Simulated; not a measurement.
# C3H9NO at 11 levels of theory: results, times and hardware

C3H9NO (SMILES CC(N)CO) has 14 atoms, and is taken here as neutral and with spin multiplicity 1. A run at the CCSD(T)/def2-TZVPP level (281 basis functions) finished in 5.1 min, on 4 threads of an Arm Neoverse V2. Every run below took under ten minutes.

Neighbour distances include: C–O 1.40 Å, C–N 1.46 Å, C–C 1.52 to 1.53 Å, O–H 0.97 Å. Single points, computed with an electronic-structure code. Hardware for each run: 4 threads of an Arm Neoverse V2.

| Method | Basis | Energy (hartree) | Correlation energy (hartree) | HOMO–LUMO gap (eV) | Dipole (D) | Wall time | Notes |
| --- | --- | --- | --- | --- | --- | --- | --- |
| LDA | def2-TZVPP (281 functions) | −247.69375 | – | 5.68 | – | 1.8 s |  |
| revPBE-D4 | def2-TZVPP (281 functions) | −249.76038 | – | 5.70 | – | 2.5 s |  |
| B97M-V | def2-TZVPP (281 functions) | −249.77891 | – | 6.36 | – | 12 s |  |
| r²SCAN-D4 | def2-TZVPP (281 functions) | −249.66833 | – | 6.75 | 2.92 | 6.0 s | also forces |
| HSE06-D4 | def2-TZVPP (281 functions) | −249.51347 | – | 7.29 | – | 4.1 s |  |
| PBE0-D4 | def2-TZVPP (281 functions) | −249.52794 | – | 8.06 | – | 3.4 s |  |
| r²SCANh-D4 | def2-TZVPP (281 functions) | −249.65723 | – | 7.57 | – | 6.0 s |  |
| B2PLYP | def2-TZVPP (281 functions) | −249.60183 | – | – | – | 7.0 s | 5 frozen orbitals |
| MP2 | def2-QZVPP (555 functions) | −249.31597 | −1.05497 | – | – | 38 s | 5 frozen orbitals |
| RPA@PBE | def2-TZVPP (281 functions) | −249.79678 | −1.59807 | – | – | 7.0 s | 5 frozen orbitals |
| CCSD(T) | def2-TZVPP (281 functions) | −249.31656 | −1.06744 | – | – | 5.1 min | 5 frozen orbitals |

With matching settings and hardware, B2PLYP/def2-TZVPP took about 3.9 times as long as LDA/def2-TZVPP, RPA@PBE/def2-TZVPP about 3.9 times and CCSD(T)/def2-TZVPP about 170 times. No ratio to LDA/def2-TZVPP is drawn for r²SCAN-D4/def2-TZVPP or MP2/def2-QZVPP, since the runs differ in settings.

The CCSD(T)/def2-TZVPP run was launched with `dft run in.yaml --threads 4 --pin off --events-out ev --progress --plain --max-ram 10444MiB`.

Times are wall-clock times, each measured once on a shared host, where other jobs can slow it. The times of the program are those of a development build of December 2026. Unless noted, its times include a search for a lower state from other starts. Results belong to these settings; their convergence is not shown here.
